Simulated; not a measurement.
# Timings for C5HMnO5: PBE, PBE0 and more

C5HMnO5 has 12 atoms, and is taken here with a charge of −1 and with spin multiplicity 2. A run at the PBE0-D4/def2-TZVP level (361 basis functions) needed 50 s, on 4 threads of an Intel Xeon 6975P-C (Granite Rapids). Every run below took under a minute.

Neighbour distances: Mn–C 1.83 Å, C–O 1.16 Å, Mn–H 1.58 Å. Single points, computed with an electronic-structure code. Settings: def2-TZVP (361 functions); unrestricted; no search from other starts. Each one ran with 4 threads of an Intel Xeon 6975P-C (Granite Rapids).

| Method | Energy (hartree) | Wall time | Notes |
| --- | --- | --- | --- |
| PBE-D4 | −1717.81629 | 10 s | started from an earlier run |
| r²SCAN-D4 | −1718.30991 | 14 s | started from an earlier run |
| PBE0-D4 | −1717.71249 | 50 s |  |

No ratio to PBE-D4 is drawn for r²SCAN-D4 or PBE0-D4, because of different settings or a start from an earlier run. The highest filled level lies above zero in at least one run, where the extra charge is then held only by the finite basis.

The PBE0-D4 run was launched with `dft run in.yaml --threads 4 --pin off --events-out ev --progress --plain --max-ram 9574MiB`.

Times are wall-clock times, each measured once on a host shared with other jobs, which makes it rough. The times of the program are those of a development build of December 2026. The results hold for the settings shown, and need not be converged.
